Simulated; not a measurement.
# Timings for Al4SbP3: PBE, HSE06 and more

The system is a crystal of composition Al4SbP3. A run at the HSE06 level (8 atoms, 4×4×4 k mesh) finished in 4.8 min, on 4 threads of an Intel Xeon Platinum 8259CL (Cascade Lake). Every run below took under ten minutes.

Cell: 8 atoms, space group R3m, edges of 13.288 Å, angles of 17.3°, 22.57 Å³ per atom. Single points with forces, stress and bands on a path, computed with an electronic-structure code. Settings: no spin polarisation. Each one ran with 4 threads of an Intel Xeon Platinum 8259CL (Cascade Lake).
- PBE (plane waves to 420 eV with PAW; 8×8×8 mesh): 14 s; gap 0.17 eV, pressure 1.3 GPa, largest force 0.088 eV/Å
- r²SCAN (plane waves to 500 eV with PAW; 8×8×8 mesh): 22 s; gap 0.40 eV, pressure 0.0 GPa, largest force 0.006 eV/Å
- HSE06 (plane waves to 420 eV with PAW; 4×4×4 mesh): 4.8 min; gap 0.71 eV, pressure 0.0 GPa, largest force 0.038 eV/Å
- PBE0 (plane waves to 420 eV with PAW; 4×4×4 mesh): 5.7 min; gap 1.38 eV, pressure −0.1 GPa, largest force 0.038 eV/Å

No ratio to PBE is drawn for r²SCAN, HSE06 or PBE0, since the runs differ in settings.

Starting cell: 8 atoms, space group R3m, edges of 13.375 Å, angles of 17.3°, 22.96 Å³ per atom. Relaxation of cell and atoms, computed with an electronic-structure code. Settings: plane waves to 500 eV with PAW; a 6×6×6 k mesh; no spin polarisation. r²SCAN took 42 s on 4 threads of an Intel Xeon Platinum 8259CL (Cascade Lake). Result: relaxed volume 22.57 Å³/atom, gap 0.40 eV.

The HSE06 run was launched with `dft run input.yaml --threads 4 --pin off --max-ram 6451MiB --backend cpu --events-out ev --progress --plain --runs-dir out`.

Each time is the wall time of a single run on a host shared with other jobs, which makes it rough. The times of the program are those of a development build of December 2026. Gaps are read on the k mesh, which can miss the band edges. Results belong to these settings; their convergence is not shown here.
